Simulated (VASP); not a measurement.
# How long does r²SCAN take for LaHg3?

The system is a crystal of composition LaHg3. A run at the r²SCAN level (4 atoms, 6×6×3 k mesh) finished in 4.1 min in VASP, with 1 MPI rank on an Intel Xeon Platinum 8488C (Sapphire Rapids).

Cell: 4 atoms, space group P-6m2, edges of 4.040, 4.040 and 8.548 Å, angles of 90°, 90° and 120°, 30.21 Å³ per atom. Single points with forces and stress, computed with VASP 6.6.1. Settings: plane waves to 520 eV with PAW (Hg, La); no spin polarisation.

| Method | k mesh | Gap (eV) | Pressure (GPa) | Largest force (eV/Å) | Wall time | Hardware |
| --- | --- | --- | --- | --- | --- | --- |
| PBE | 8×8×3 | none | −0.1 | 0.023 | 1.7 min | 1 MPI rank, Intel Xeon Platinum 8375C (Ice Lake) |
| RPBE | 8×8×3 | none | 1.8 | 0.083 | 48 s | 1 MPI rank, Intel Xeon 6975P-C (Granite Rapids) |
| r²SCAN | 6×6×3 | none | −1.7 | 0.030 | 4.1 min | 1 MPI rank, Intel Xeon Platinum 8488C (Sapphire Rapids) |

No ratio to PBE is drawn for r²SCAN, since the runs differ in hardware and settings. The time of r²SCAN includes a first step with PBE, which took 55 s.

The starting cell is the same as above. Relaxation of cell and atoms, computed with VASP 6.6.1. Settings: plane waves to 600 eV with PAW (Hg, La); a 6×6×3 k mesh; no spin polarisation. r²SCAN took 39 min with 1 MPI rank on an Intel Xeon. Result: relaxed volume 30.05 Å³/atom, no gap.

The time of r²SCAN includes a first step with PBE, which took 51 s.

Each step of the r²SCAN (single point) run was launched with `mpirun -np 1 vasp_std > vasp.out`.

Each time is the wall time of a single run on a host shared with other jobs, which makes it rough. The results hold for the settings shown, and need not be converged.
